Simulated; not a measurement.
# What PBE and B3LYP cost for C2H9BFN

C2H9BFN has 14 atoms, and is taken here as neutral and with spin multiplicity 1. A geometry optimisation at the B3LYP/def2-SVP level (115 basis functions) finished in 14 s, on 4 threads of an Arm Neoverse V2. Every run below took under a minute.

Neighbour distances at the start include: B–N 1.49 Å, B–C 1.58 Å, F–H 0.93 Å, N–H 1.01 Å. No bond of normal length joins C2H8BN and HF, which come within 2.25 Å. Geometry optimisation, computed with an electronic-structure code. Settings: def2-SVP (115 functions). B3LYP took 14 s on 4 threads of an Arm Neoverse V2. Result: energy −260.95747 hartree, dipole 3.15 D.

Neighbour distances at the start include: B–N 1.41 Å, B–C 1.58 to 1.60 Å, F–H 0.93 Å, N–H 1.02 Å. No bond of normal length joins C2H8BN and HF, which come within 2.25 Å. Geometry optimisation, run with an electronic-structure code. Settings: def2-mTZVP (122 functions). PBE-D4 took 29 s on 4 threads of an Arm Neoverse V2. Result: energy −260.91378 hartree, dipole 3.52 D.

The B3LYP/def2-SVP run was launched with `dft run input.yaml --threads 4 --pin off --max-ram 5120MiB --backend cpu --events-out ev --progress --plain --runs-dir out`.

Each time is the wall time of a single run on a shared host, where other jobs can slow it. The program was a development build of December 2026, and later builds may differ in speed. Unless noted, its times include a search for a lower state from other starts. Results belong to these settings; their convergence is not shown here.
